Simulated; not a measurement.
Timings for C10H18FNOTi: BLYP, CCSD(T) and more

C10H18FNOTi has 32 atoms, and is taken here as neutral and with spin multiplicity 1. A run at the CCSD(T)/def2-TZVPP level (719 basis functions) needed 20 min, on one NVIDIA H100 GPU and 11 threads of an AMD EPYC 7R13 (Zen 3).

Neighbour distances include: Ti–F 1.80 Å, Ti–O 1.82 Å, Ti–N 1.89 Å, Ti–C 2.35 to 2.94 Å. Single points, run with an electronic-structure code. Each one ran with one NVIDIA H100 GPU and 11 threads of an AMD EPYC 7R13 (Zen 3).

Method        Basis                        Energy (hartree)  Correlation energy (hartree)  HOMO–LUMO gap (eV)  Dipole (D)  Wall time  Notes
BLYP-D4       def2-TZVPP (719 functions)   −1471.45415       –                             2.66                –           6.5 s
revPBE-D4     def2-TZVPP (719 functions)   −1471.40564       –                             2.71                –           5.5 s
B97M-V        def2-TZVPP (719 functions)   −1471.35188       –                             3.06                –           19 s
r²SCAN-D4     def2-TZVPP (719 functions)   −1471.25202       –                             2.98                1.51        9.5 s      also forces
CAM-B3LYP-D4  def2-TZVPP (719 functions)   −1471.35074       –                             7.25                –           9.5 s
HSE06-D4      def2-TZVPP (719 functions)   −1470.66082       –                             4.10                –           19 s
PBE0-D4       def2-TZVPP (719 functions)   −1470.70496       –                             4.87                –           16 s
B2PLYP        def2-TZVPP (719 functions)   −1470.93014       –                             –                   –           18 s       18 frozen orbitals
MP2           def2-QZVPP (1374 functions)  −1469.77787       −3.05822                      –                   –           27 s       18 frozen orbitals
RPA@PBE       def2-TZVPP (719 functions)   −1471.00498       −4.52742                      –                   –           19 s       18 frozen orbitals
CCSD(T)       def2-TZVPP (719 functions)   −1469.73508       −3.05738                      –                   –           20 min     18 frozen orbitals

No ratio to BLYP-D4/def2-TZVPP is drawn for the higher levels, because of different settings or a GPU on a shared host. A busy host probably lengthened the runs of HSE06-D4/def2-TZVPP and PBE0-D4/def2-TZVPP.

The CCSD(T)/def2-TZVPP run was launched with:
    dft run in.yaml --threads 11 --pin off --events-out ev --progress --plain --max-ram 174080MiB --backend cuda --devices 0, --max-vram 75GiB

Times are wall-clock times, each measured once on a host shared with other jobs, which makes it rough. The times of the program are those of a development build of December 2026. Unless noted, its times include a search for a lower state from other starts. The results hold for the settings shown, and need not be converged.
